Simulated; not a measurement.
# C3H4BLi at 2 levels of theory: results, times and hardware

C3H4BLi has 9 atoms, and is taken here as neutral and with spin multiplicity 1. A run at the r²SCAN-D4/def2-SVP level (85 basis functions) needed 4.2 s, on 2 threads of an AMD EPYC (Zen 3).

Neighbour distances include: C–C 1.23 to 1.40 Å, B–C 1.47 Å, Li–C 2.00 to 2.14 Å, C–H 1.09 Å. Single points, run with an electronic-structure code. Hardware for each run: 2 threads of an AMD EPYC (Zen 3).

| Method | Basis | Energy (hartree) | Wall time | Notes |
| --- | --- | --- | --- | --- |
| r²SCAN-D4 | def2-SVP (85 functions) | −148.82004 | 4.2 s | no search from other starts |
| HF | STO-3G (29 functions) | −146.14170 | 0.95 s |  |

No cost ratio is given, since the runs differ in settings.

The r²SCAN-D4/def2-SVP run was launched with `dft run input.yaml --threads 2 --pin off --max-ram 4350MiB --events-out events.jsonl --progress --plain --runs-dir runs`.

Each time is the wall time of a single run on a shared host, where other jobs can slow it. The program was a development build of December 2026, and later builds may differ in speed. Unless noted, its times include a search for a lower state from other starts. The results hold for the settings shown, and need not be converged.
